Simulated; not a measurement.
# Timings for C4H14N3Sc: ωB97X-V and PBE-QIDH

C4H14N3Sc has 22 atoms, and is taken here as neutral and with spin multiplicity 3, which need not be its ground state. A run at the PBE-QIDH/cc-pVTZ-DK level (474 basis functions) finished in 19 s, on one NVIDIA H100 GPU and 4 threads of an AMD EPYC 7R13 (Zen 3). Every run below took under a minute.

Neighbour distances include: Sc–N 2.00 to 2.01 Å, Sc–C 2.97 Å, C–N 1.44 Å, N–H 1.01 Å. Single points, computed with an electronic-structure code. Settings: unrestricted. Each one ran with one NVIDIA H100 GPU and 4 threads of an AMD EPYC 7R13 (Zen 3).
- ωB97X-V (def2-SVPD, 286 functions): 17 s; energy −1085.24635 hartree
- PBE-QIDH (cc-pVTZ-DK, 474 functions; 12 frozen orbitals; density fitting; also forces): 19 s; energy −1088.86801 hartree

No cost ratio is given, since the runs differ in settings.

The PBE-QIDH/cc-pVTZ-DK run was launched with `dft run in.yaml --threads 4 --pin off --events-out ev --progress --plain --max-ram 46080MiB --backend cuda --devices 0, --max-vram 37GiB`.

Each time is the wall time of a single run on a host shared with other jobs, which makes it rough. Other jobs may have used the GPU too. The times of the program are those of a development build of December 2026. Unless noted, its times include a search for a lower state from other starts. Results belong to these settings; their convergence is not shown here.
